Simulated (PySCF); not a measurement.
# How long does PBE0 take for C5H9FO?

C5H9FO (SMILES CCC1(C)OC1F) has 16 atoms, and is taken here as neutral and with spin multiplicity 1. An NMR calculation at the PBE0/pcSseg-1 level (164 basis functions) finished in 46 s in PySCF, on 1 thread of an AMD EPYC.

Neighbour distances: C–F 1.35 Å, C–O 1.37 to 1.45 Å, C–C 1.46 to 1.52 Å, C–H 1.10 Å. NMR calculations, run with PySCF 2.14.0 (with in-house routines). Settings: pcSseg-1 (164 functions); density fitting; continuum solvent, chloroform. Each one ran with 1 thread of an AMD EPYC.
- PBE0: 46 s; mean C shielding 142.1 ppm, mean H shielding 29.58 ppm, HOMO–LUMO gap 9.79 eV
- ωB97X-D (also field gradients and fields on a grid): 71 s; mean C shielding 142.1 ppm, mean H shielding 29.69 ppm, HOMO–LUMO gap 13.54 eV

No ratio is drawn from the two times, since the runs differ in settings.

Each time is the wall time of a single run on a shared host, where other jobs can slow it. Results belong to these settings; their convergence is not shown here.
